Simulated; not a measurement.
# How long does r²SCAN take for CdZnGa4S8?

The system is a crystal of composition CdZnGa4S8. A run at the r²SCAN level (14 atoms, 5×5×3 k mesh) finished in 2.1 min, on 1 thread of an Arm Neoverse V1.

Cell: 14 atoms, space group P-4, edges of 5.511, 5.511 and 10.412 Å, angles of 90°, 22.58 Å³ per atom. Single points with forces, stress and field gradients, run with an electronic-structure code. Settings: a 5×5×3 k mesh; no spin polarisation. Each run used 1 thread of an Arm Neoverse V1.
- PBE (plane waves to 280 eV with PAW with unfrozen cores): 2.8 min; gap 2.15 eV, pressure 0.2 GPa, largest force 0.063 eV/Å
- r²SCAN (plane waves to 500 eV with PAW; also populations): 2.1 min; gap 2.63 eV, pressure −2.0 GPa, largest force 0.189 eV/Å

No ratio is drawn from the two times, since the runs differ in settings.

The r²SCAN run was launched with `dft run input.yaml --threads 1 --pin off --max-ram 2560MiB --backend cpu --events-out ev --progress --plain --runs-dir out`.

Times are wall-clock times, each measured once on a shared host, where other jobs can slow it. The times of the program are those of a development build of December 2026. Gaps are read on the k mesh, which can miss the band edges. Results belong to these settings; their convergence is not shown here.
